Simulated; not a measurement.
# How long does r²SCAN take for CH5AlNO?

CH5AlNO (SMILES N[CH][O][AlH2]) has 9 atoms, and is taken here as neutral and with spin multiplicity 2. A run at the r²SCAN-D4/def2-SVP level (85 basis functions) took 1.9 s, on 2 threads of an Arm Neoverse V2. Every run below took under ten seconds.

Neighbour distances include: Al–O 1.65 Å, C–O 1.36 Å, C–N 1.39 Å, Al–H 1.53 to 1.54 Å. Single points, computed with an electronic-structure code. Settings: unrestricted. Each one ran with 2 threads of an Arm Neoverse V2.

| Method | Basis | Energy (hartree) | Wall time | Notes |
| --- | --- | --- | --- | --- |
| r²SCAN-D4 | def2-SVP (85 functions) | −413.16185 | 1.9 s | no search from other starts |
| HF | STO-3G (29 functions) | −406.86502 | 0.10 s |  |

No cost ratio is given, since the runs differ in settings.

The r²SCAN-D4/def2-SVP run was launched with `dft run input.yaml --threads 2 --pin off --max-ram 4350MiB --events-out events.jsonl --progress --plain --runs-dir runs`.

Times are wall-clock times, each measured once on a shared host, where other jobs can slow it. The program was a development build of December 2026, and later builds may differ in speed. Unless noted, its times include a search for a lower state from other starts. Results belong to these settings; their convergence is not shown here.
